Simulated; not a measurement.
# How long does CCSD(T) take for C3H7GeNSi?

C3H7GeNSi (SMILES C=C[SiH2][GeH2][C]#N) has 13 atoms, and is taken here as neutral and with spin multiplicity 1. A run at the CCSD(T)/def2-SVP level (141 basis functions) finished in 91 s, on 2 threads of an AMD EPYC (Zen 3).

Neighbour distances include: Ge–Si 2.39 Å, Ge–C 1.93 Å, Si–C 1.87 Å, C–N 1.16 Å. Single points, computed with an electronic-structure code. Hardware for each run: 2 threads of an AMD EPYC (Zen 3).

| Method | Basis | Energy (hartree) | Correlation energy (hartree) | Wall time | Notes |
| --- | --- | --- | --- | --- | --- |
| MP2 | def2-TZVPP (312 functions) | −2537.52155 | −1.03873 | 36 s | 18 frozen orbitals |
| CCSD(T) | def2-SVP (141 functions) | −2536.87477 | −0.95620 | 91 s | 18 frozen orbitals |

No ratio is drawn from the two times, since the runs differ in settings.

Another geometry was used too. Neighbour distances include: Ge–Si 2.35 Å, Ge–C 1.92 Å, Si–C 1.88 Å, C–N 1.15 Å. Single point, run with an electronic-structure code. Settings: def2-SVP (141 functions); no search from other starts. r²SCAN-D4 took 6.3 s on 2 threads of an AMD EPYC (Zen 3). Result: energy −2539.11626 hartree, HOMO–LUMO gap 5.98 eV.

The CCSD(T)/def2-SVP run was launched with `dft run input.yaml --threads 2 --pin off --max-ram 5220MiB --events-out events.jsonl --progress --plain --runs-dir runs`.

Times are wall-clock times, each measured once on a host shared with other jobs, which makes it rough. The times of the program are those of a development build of December 2026. Unless noted, its times include a search for a lower state from other starts. The results hold for the settings shown, and need not be converged.
